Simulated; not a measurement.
# The cost of calculations on Ti36O

The system is a supercell of composition Ti36O. A run at the r²SCAN level (37 atoms, 2×2×2 k mesh) needed 52 s, on 8 threads of an Arm Neoverse V1. Every run below took under five minutes.

Cell: 37 atoms, edges of 8.818, 8.818 and 9.297 Å, angles of 90°, 90° and 120°, 16.92 Å³ per atom. Single points with forces, computed with an electronic-structure code. Settings: no spin polarisation. Each one ran with 8 threads of an Arm Neoverse V1.

| Method | Basis | k mesh | Gap (eV) | Largest force (eV/Å) | Wall time |
| --- | --- | --- | --- | --- | --- |
| PBE | PAW (an earlier set), 420 eV | 3×3×3 | none | 0.087 | 97 s |
| PBEsol | PAW (an earlier set), 420 eV | 2×2×2 | none | 0.142 | 25 s |
| r²SCAN | PAW (an earlier set), 500 eV | 2×2×2 | none | 0.132 | 52 s |

No ratio to PBE is drawn for r²SCAN, since the runs differ in settings.

The r²SCAN run was launched with `dft run input.yaml --threads 8 --pin off --max-ram 18841MiB --backend cpu --events-out ev --progress --plain --runs-dir out`.

Times are wall-clock times, each measured once on a host shared with other jobs, which makes it rough. The times of the program are those of a development build of December 2026. The results hold for the settings shown, and need not be converged.
